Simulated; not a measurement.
# CaCl2 at 2 levels of theory: results, times and hardware

The system is a crystal of composition CaCl2. A relaxation of cell and atoms at the r²SCAN+rVV10 level (3 atoms, 10×10×10 k mesh) took 1.7 min, on 2 threads of an Arm Neoverse N1.

Starting cell: 3 atoms, space group I4/mmm, edges of 6.543 Å, angles of 149.4°, 149.4° and 43.8°, 24.09 Å³ per atom. Relaxation of cell and atoms, computed with an electronic-structure code. Settings: plane waves to 500 eV with PAW; a 10×10×10 k mesh; no spin polarisation. r²SCAN+rVV10 took 1.7 min on 2 threads of an Arm Neoverse N1. Result: relaxed volume 23.34 Å³/atom, gap 3.69 eV.

Starting cell: 3 atoms, space group I4/mmm, edges of 5.778 Å, angles of 138.5°, 138.5° and 60.1°, 27.91 Å³ per atom. Relaxation of cell and atoms, run with an electronic-structure code. Further output: fields on a grid. Settings: plane waves to 420 eV with PAW; an 8×8×8 k mesh; no spin polarisation. PBEsol took 62 s on 2 threads of an Arm Neoverse N1. Result: relaxed volume 24.09 Å³/atom, gap 3.26 eV.

The r²SCAN+rVV10 run was launched with `dft run input.yaml --threads 2 --pin off --max-ram 2211MiB --backend cpu --events-out ev --progress --plain --runs-dir out`.

Each time is the wall time of a single run on a shared host, where other jobs can slow it. The program was a development build of December 2026, and later builds may differ in speed. Gaps are read on the k mesh, which can miss the band edges. Results belong to these settings; their convergence is not shown here.
